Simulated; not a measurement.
# ZnSnSiH4O: results and run times by method

ZnSnSiH4O has 8 atoms, and is taken here as neutral and with spin multiplicity 1. A run at the r²SCAN-D4/def2-SVP level (109 basis functions) took 3.3 s, on 2 threads of an Arm Neoverse V2. Every run below took under ten seconds.

Neighbour distances include: Sn–Si 2.61 Å, Zn–Si 2.50 Å, Si–O 1.64 Å, Sn–H 1.78 to 1.86 Å. Single points, run with an electronic-structure code. Each run used 2 threads of an Arm Neoverse V2.

| Method | Basis | Energy (hartree) | HOMO–LUMO gap (eV) | Wall time | Notes |
| --- | --- | --- | --- | --- | --- |
| r²SCAN-D4 | def2-SVP (109 functions) | −2360.37435 | 1.73 | 3.3 s | no search from other starts; core potential |
| HF | STO-3G (63 functions) | −8082.22151 | – | 6.3 s |  |

No ratio is drawn from the two times, since the runs differ in settings.

The r²SCAN-D4/def2-SVP run was launched with `dft run input.yaml --threads 2 --pin off --max-ram 4350MiB --events-out events.jsonl --progress --plain --runs-dir runs`.

Times are wall-clock times, each measured once on a host shared with other jobs, which makes it rough. The times of the program are those of a development build of December 2026. Unless noted, its times include a search for a lower state from other starts. The results hold for the settings shown, and need not be converged.
